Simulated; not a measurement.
# C2H4AlFO at 3 levels of theory: results, times and hardware

C2H4AlFO has 9 atoms, and is taken here with a charge of +1 and with spin multiplicity 2. A run at the ωB97X-V/cc-pVTZ level (210 basis functions) took 49 s, on 2 threads of an Arm Neoverse N1. Every run below took under a minute.

Neighbour distances include: Al–O 1.68 Å, Al–C 1.90 to 1.91 Å, C–F 1.38 Å, C–C 1.56 Å. Single points, computed with an electronic-structure code. Settings: unrestricted. Each run used 2 threads of an Arm Neoverse N1.
- RPBE (6-31G, 57 functions): 3.4 s; energy −495.64329 hartree
- B3LYP5 (6-31++G**, 118 functions; density fitting; also forces): 18 s; energy −495.62917 hartree
- ωB97X-V (cc-pVTZ, 210 functions; also forces): 49 s; energy −495.76067 hartree

No ratio to RPBE/6-31G is drawn for B3LYP5/6-31++G** or ωB97X-V/cc-pVTZ, since the runs differ in settings.

The ωB97X-V/cc-pVTZ run was launched with `dft run in.yaml --threads 2 --pin off --events-out ev --progress --plain --max-ram 4352MiB`.

Times are wall-clock times, each measured once on a host shared with other jobs, which makes it rough. The program was a development build of December 2026, and later builds may differ in speed. Unless noted, its times include a search for a lower state from other starts. The results hold for the settings shown, and need not be converged.
